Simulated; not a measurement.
# Timings for BGePH: PBE, CCSDT(Q) and more

BGePH has 4 atoms, and is taken here with a charge of +1 and with spin multiplicity 3, which need not be its ground state. A run at the CCSDT(Q)/cc-pVDZ level (64 basis functions) took 3.7 min, on 1 thread of an Intel Xeon at 2.5 GHz.

Neighbour distances: Ge–P 2.39 Å, B–Ge 2.04 Å, B–P 1.74 Å, Ge–H 1.57 Å. Single points, computed with an electronic-structure code. Settings: cc-pVDZ (64 functions). Each run used 1 thread of an Intel Xeon at 2.5 GHz.

| Method | Energy (hartree) | Correlation energy (hartree) | Wall time | Notes |
| --- | --- | --- | --- | --- |
| PBE | −2442.82104 | – | 33 s | unrestricted |
| r²SCAN | −2443.27671 | – | 29 s | unrestricted |
| HF | −2440.93022 | – | 20 s | unrestricted |
| B3LYP | −2443.38907 | – | 11 s | unrestricted |
| PBE0 | −2442.90178 | – | 12 s | unrestricted |
| ωB97M-V | −2443.17660 | – | 33 s | unrestricted |
| B2PLYP | −2442.74833 | – | 17 s | 20 frozen orbitals; unrestricted |
| MP2 | −2441.17362 | −0.24339 | 25 s | 15 frozen orbitals; unrestricted |
| RPA@PBE | −2441.32376 | −0.43422 | 37 s | 20 frozen orbitals; unrestricted |
| SC-NEVPT2(10,10) | −2441.16378 | – | 95 s | frozen core; restricted open-shell |
| CCSD | −2441.19142 | −0.26121 | 73 s | 20 frozen orbitals; unrestricted |
| CCSD(T) | −2441.20690 | −0.27668 | 82 s | 20 frozen orbitals; unrestricted |
| CCSDT(Q) | −2441.21059 | −0.28037 | 3.7 min | 20 frozen orbitals; unrestricted |

No ratio to PBE is drawn for the higher levels, because of different settings or searches for a lower state. CCSDT(Q) lies 3.69 millihartree below CCSD(T). The T1 diagnostic reaches 0.047, so coupled cluster is less dependable here than usual. A busy host probably lengthened the run of HF.

The CCSDT(Q) run was launched with `dft run in.yaml --threads 1 --pin off --events-out ev --progress --plain --max-ram 2393MiB`.

Each time is the wall time of a single run on a shared host, where other jobs can slow it. The times of the program are those of a development build of December 2026. Unless noted, its times include a search for a lower state from other starts. Results belong to these settings; their convergence is not shown here.
